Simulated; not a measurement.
# AlBSiH3OF at 4 levels of theory: results, times and hardware

AlBSiH3OF (SMILES O=B[SiH2][AlH][F]) has 8 atoms, and is taken here as neutral and with spin multiplicity 1. A run at the CCSD(T)/def2-SVP level (93 basis functions) finished in 7.2 s, on 1 thread of an Arm Neoverse V1. Every run below took under a minute.

Neighbour distances include: Al–Si 2.45 Å, Al–F 1.67 Å, B–Si 1.99 Å, B–O 1.20 Å. Single points, computed with an electronic-structure code. Hardware for each run: 1 thread of an Arm Neoverse V1.
- PBE0 (def2-TZVPD, 230 functions; also forces): 15 s; energy −733.41090 hartree, HOMO–LUMO gap 6.10 eV, dipole 3.41 D
- MP2 (def2-TZVPP, 219 functions; 13 frozen orbitals): 7.5 s; energy −732.57524 hartree, correlation energy −0.76612 hartree
- CCSD(T) (def2-SVP, 93 functions; 13 frozen orbitals): 7.2 s; energy −732.03002 hartree, correlation energy −0.65637 hartree

No ratio to PBE0/def2-TZVPD is drawn for MP2/def2-TZVPP or CCSD(T)/def2-SVP, since the runs differ in settings.

Another geometry was used too. Neighbour distances include: Al–Si 2.43 Å, Al–F 1.65 Å, B–Si 1.95 Å, B–O 1.19 Å. Single point, computed with an electronic-structure code. Settings: def2-SVP (93 functions); no search from other starts. r²SCAN-D4 took 3.0 s on 1 thread of an Arm Neoverse V1. Result: energy −733.27798 hartree, HOMO–LUMO gap 4.82 eV.

The CCSD(T)/def2-SVP run was launched with `dft run input.yaml --threads 1 --pin off --max-ram 2610MiB --events-out events.jsonl --progress --plain --runs-dir runs`.

Times are wall-clock times, each measured once on a host shared with other jobs, which makes it rough. The times of the program are those of a development build of December 2026. Unless noted, its times include a search for a lower state from other starts. The results hold for the settings shown, and need not be converged.
